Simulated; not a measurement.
How long does CCSD(T) take for CH6NSi?

CH6NSi has 9 atoms, and is taken here with a charge of −1 and with spin multiplicity 1. A run at the CCSD(T)/def2-TZVPPD level (224 basis functions) finished in 74 s, on 2 threads of an Arm Neoverse V1. Every run below took under five minutes.

Neighbour distances: Si–C 1.71 Å, Si–H 1.50 to 1.52 Å, N–H 1.02 to 1.04 Å, C–H 1.10 Å. No bond of normal length joins CH3Si and NH3, which come within 2.11 Å. Single points, computed with an electronic-structure code. Settings: def2-TZVPPD (224 functions). Hardware for each run: 2 threads of an Arm Neoverse V1.

Method     Energy (hartree)  Correlation energy (hartree)  HOMO–LUMO gap (eV)  Wall time  Notes
PBE-D4     −385.65979        –                             –                   2.5 s
r²SCAN-D4  −385.84226        –                             –                   4.5 s
B3LYP-D4   −385.96929        –                             –                   3.8 s
PBE0-D4    −385.68801        –                             4.54                3.3 s
ωB97M-V    −385.84730        –                             –                   11 s
CCSD(T)    −385.28739        −0.61929                      –                   74 s       7 frozen orbitals

At the same numerical settings on the same kind of machine, r²SCAN-D4 took about 1.8 times as long as PBE-D4, ωB97M-V about 4.3 times and CCSD(T) about 30 times.

The CCSD(T) run was launched with:
    dft run in.yaml --threads 2 --pin off --events-out ev --progress --plain --max-ram 4352MiB

Each time is the wall time of a single run on a shared host, where other jobs can slow it. The times of the program are those of a development build of December 2026. Unless noted, its times include a search for a lower state from other starts. Results belong to these settings; their convergence is not shown here.
